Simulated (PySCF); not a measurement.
# Timings for C5H5F3O: LC-ωPBE, PBE0 and more

C5H5F3O (SMILES FC1=C(C(F)F)CCO1) has 14 atoms, and is taken here as neutral and with spin multiplicity 1. An NMR calculation at the PBE0/pcSseg-1 level (178 basis functions) needed 24 s in PySCF, on 1 thread of an Arm Neoverse V1. Every run below took under a minute.

Neighbour distances: C–F 1.32 to 1.36 Å, C–O 1.34 to 1.44 Å, C–C 1.33 to 1.54 Å, C–H 1.09 to 1.10 Å. NMR calculations, run with PySCF 2.14.0 (with in-house routines). Settings: density fitting.

| Method | Basis | Mean C shielding (ppm) | Mean H shielding (ppm) | HOMO–LUMO gap (eV) | Wall time | Hardware | Notes |
| --- | --- | --- | --- | --- | --- | --- | --- |
| LC-ωPBE | STO-3G (50 functions) | 162.2 | 30.18 | 12.58 | 10 s | 1 thread, Intel Xeon at 2.6 GHz |  |
| PBE0 | pcSseg-1 (178 functions) | 93.1 | 27.18 | 7.28 | 24 s | 1 thread, Arm Neoverse V1 | also field gradients |
| ωB97X-D | pcSseg-1 (178 functions) | 92.9 | 27.34 | 10.97 | 31 s | 1 thread, Arm Neoverse V1 | also field gradients |

No ratio to LC-ωPBE/STO-3G is drawn for PBE0/pcSseg-1 or ωB97X-D/pcSseg-1, since the runs differ in hardware and settings.

Times are wall-clock times, each measured once on a shared host, where other jobs can slow it. Results belong to these settings; their convergence is not shown here.
